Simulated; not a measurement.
NaSiH2Br at 2 levels of theory: results, times and hardware

NaSiH2Br has 5 atoms, and is taken here as neutral and with spin multiplicity 1. A run at the r²SCAN-D4/def2-SVP level (75 basis functions) needed 4.2 s, on 2 threads of an Intel Xeon at 2.5 GHz (Skylake/Cascade Lake). Every run below took under ten seconds.

Neighbour distances include: Si–Br 2.25 Å, Na–Br 2.90 Å, Na–Si 2.94 Å, Si–H 1.48 Å. Single points, run with an electronic-structure code. Hardware for each run: 2 threads of an Intel Xeon at 2.5 GHz (Skylake/Cascade Lake).

Method     Basis                    Energy (hartree)  Wall time  Notes
r²SCAN-D4  def2-SVP (75 functions)  −3026.53918       4.2 s      no search from other starts
HF         STO-3G (38 functions)    −2991.16044       0.81 s

No ratio is drawn from the two times, since the runs differ in settings.

The r²SCAN-D4/def2-SVP run was launched with:
    dft run input.yaml --threads 2 --pin off --max-ram 4350MiB --events-out events.jsonl --progress --plain --runs-dir runs

Each time is the wall time of a single run on a shared host, where other jobs can slow it. The times of the program are those of a development build of December 2026. Unless noted, its times include a search for a lower state from other starts. Results belong to these settings; their convergence is not shown here.
